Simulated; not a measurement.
# How long does CCSD(T) take for CH3FTe?

CH3FTe has 6 atoms, and is taken here as neutral and with spin multiplicity 1. A run at the CCSD(T)/def2-TZVPP level (154 basis functions) needed 50 s, on 2 threads of an Arm Neoverse V2. Every run below took under a minute.

Neighbour distances: C–Te 2.15 Å, C–F 1.35 Å, Te–H 1.66 to 1.74 Å, C–H 1.10 Å. Single points, run with an electronic-structure code. Settings: def2-TZVPP (154 functions); core potential. Hardware for each run: 2 threads of an Arm Neoverse V2.
- PBE-D4: 1.5 s; energy −407.55700 hartree
- r²SCAN-D4: 2.8 s; energy −407.74226 hartree
- B3LYP-D4: 1.9 s; energy −407.80118 hartree
- PBE0-D4: 1.9 s; energy −407.56779 hartree, HOMO–LUMO gap 4.12 eV
- ωB97M-V: 7.0 s; energy −407.61435 hartree
- CCSD(T) (6 frozen orbitals): 50 s; energy −406.88083 hartree, correlation energy −0.92538 hartree

At the same numerical settings on the same kind of machine, r²SCAN-D4 took about 1.9 times as long as PBE-D4, ωB97M-V about 4.7 times and CCSD(T) about 33 times.

The CCSD(T) run was launched with `dft run in.yaml --threads 2 --pin off --events-out ev --progress --plain --max-ram 4352MiB`.

Each time is the wall time of a single run on a shared host, where other jobs can slow it. The program was a development build of December 2026, and later builds may differ in speed. Unless noted, its times include a search for a lower state from other starts. The results hold for the settings shown, and need not be converged.
